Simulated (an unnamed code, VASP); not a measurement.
# InGa2N3 at 2 levels of theory: results, times and hardware

The system is a crystal of composition InGa2N3. A relaxation of cell and atoms at the r²SCAN+rVV10 level (6 atoms, 6×6×8 k mesh) took 29 min in VASP, with 1 MPI rank on an Intel Xeon.

Starting cell: 6 atoms, space group P6/mmm, edges of 5.501, 5.501 and 2.752 Å, angles of 90°, 90° and 120°, 12.02 Å³ per atom. Relaxation of cell and atoms, run with VASP 6.6.1. Settings: plane waves to 660 eV with PAW (Ga_d, In_d, N); a 6×6×8 k mesh; no spin polarisation. r²SCAN+rVV10 took 29 min with 1 MPI rank on an Intel Xeon. Result: relaxed volume 12.01 Å³/atom, no gap.

The time of r²SCAN+rVV10 includes a first relaxation with PBE, which took 5.7 min.

Starting cell: 6 atoms, space group P6/mmm, edges of 5.462, 5.462 and 3.014 Å, angles of 90°, 90° and 120°, 12.98 Å³ per atom. Relaxation of cell and atoms, computed with the unnamed code. Settings: plane waves to 420 eV with PAW; a 6×6×8 k mesh; no spin polarisation; PBEsol. Result: relaxed volume 12.02 Å³/atom, no gap.

Each step of the r²SCAN+rVV10 run was launched with `mpirun -np 1 vasp_std > vasp.out`.

Each time is the wall time of a single run on a host shared with other jobs, which makes it rough. The unnamed code was a development build of December 2026. The results hold for the settings shown, and need not be converged.
